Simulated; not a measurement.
# How long does r²SCAN take for Al2SiNH7?

Al2SiNH7 has 11 atoms, and is taken here as neutral and with spin multiplicity 1. A run at the r²SCAN-D4/def2-SVP level (103 basis functions) finished in 1.1 s, on 2 threads of an Intel Xeon 6975P-C (Granite Rapids). Every run below took under ten seconds.

Neighbour distances include: Al–Al 2.63 Å, Si–N 1.76 Å, Al–N 1.91 to 2.05 Å, Si–H 1.46 to 1.47 Å. Single points, computed with an electronic-structure code. Hardware for each run: 2 threads of an Intel Xeon 6975P-C (Granite Rapids).
- r²SCAN-D4 (def2-SVP, 103 functions; no search from other starts): 1.1 s; energy −832.92543 hartree, HOMO–LUMO gap 3.57 eV
- HF (STO-3G, 39 functions): 0.12 s; energy −821.46561 hartree

No ratio is drawn from the two times, since the runs differ in settings.

The r²SCAN-D4/def2-SVP run was launched with `dft run input.yaml --threads 2 --pin off --max-ram 4350MiB --events-out events.jsonl --progress --plain --runs-dir runs`.

Each time is the wall time of a single run on a host shared with other jobs, which makes it rough. The times of the program are those of a development build of December 2026. Unless noted, its times include a search for a lower state from other starts. Results belong to these settings; their convergence is not shown here.
